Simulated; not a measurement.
# CH7BGaGeLi: results and run times by method

CH7BGaGeLi has 12 atoms, and is taken here as neutral and with spin multiplicity 1. A run at the r²SCAN-D4/def2-SVP level (136 basis functions) took 10 s, on 2 threads of an AMD EPYC (Zen 3).

Neighbour distances include: Ga–Ge 2.61 Å, B–Ge 2.02 Å, Li–Ge 2.58 Å, Li–Ga 2.83 Å. Single points, computed with an electronic-structure code. Each run used 2 threads of an AMD EPYC (Zen 3).
- r²SCAN-D4 (def2-SVP, 136 functions; no search from other starts): 10 s; energy −4075.82613 hartree
- HF (STO-3G, 58 functions): 12 s; energy −4025.68238 hartree

No ratio is drawn from the two times, since the runs differ in settings.

The r²SCAN-D4/def2-SVP run was launched with `dft run input.yaml --threads 2 --pin off --max-ram 4350MiB --events-out events.jsonl --progress --plain --runs-dir runs`.

Each time is the wall time of a single run on a shared host, where other jobs can slow it. The times of the program are those of a development build of December 2026. Unless noted, its times include a search for a lower state from other starts. Results belong to these settings; their convergence is not shown here.
